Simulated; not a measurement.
# GeSiNH2: results and run times by method

GeSiNH2 (SMILES [NH]1[SiH]=[Ge]1) has 5 atoms, and is taken here as neutral and with spin multiplicity 2. A run at the CCSD(T)/def2-SVP level (74 basis functions) needed 13 s, on 1 thread of an Arm Neoverse V1. Every run below took under a minute.

Neighbour distances include: Ge–Si 2.44 Å, Ge–N 1.83 Å, Si–N 1.77 Å, Si–H 1.52 Å. Single points, computed with an electronic-structure code. Settings: unrestricted. Each one ran with 1 thread of an Arm Neoverse V1.
- PBE0 (def2-TZVPD, 152 functions; also forces): 11 s; energy −2421.99130 hartree, dipole 1.53 D
- MP2 (def2-TZVPP, 149 functions; 15 frozen orbitals): 13 s; energy −2420.43407 hartree, correlation energy −0.53321 hartree
- CCSD(T) (def2-SVP, 74 functions; 15 frozen orbitals): 13 s; energy −2419.95806 hartree, correlation energy −0.49445 hartree

No ratio to PBE0/def2-TZVPD is drawn for MP2/def2-TZVPP or CCSD(T)/def2-SVP, since the runs differ in settings.

Another geometry was used too. Neighbour distances include: Ge–Si 2.27 Å, Ge–N 1.99 Å, Si–N 1.73 Å, Si–H 1.47 Å. Single point, computed with an electronic-structure code. Settings: def2-SVP (74 functions); unrestricted; no search from other starts. r²SCAN-D4 took 5.1 s on 1 thread of an Arm Neoverse V1. Result: energy −2421.92987 hartree.

The CCSD(T)/def2-SVP run was launched with `dft run input.yaml --threads 1 --pin off --max-ram 2610MiB --events-out events.jsonl --progress --plain --runs-dir runs`.

Times are wall-clock times, each measured once on a shared host, where other jobs can slow it. The program was a development build of December 2026, and later builds may differ in speed. Unless noted, its times include a search for a lower state from other starts. Results belong to these settings; their convergence is not shown here.
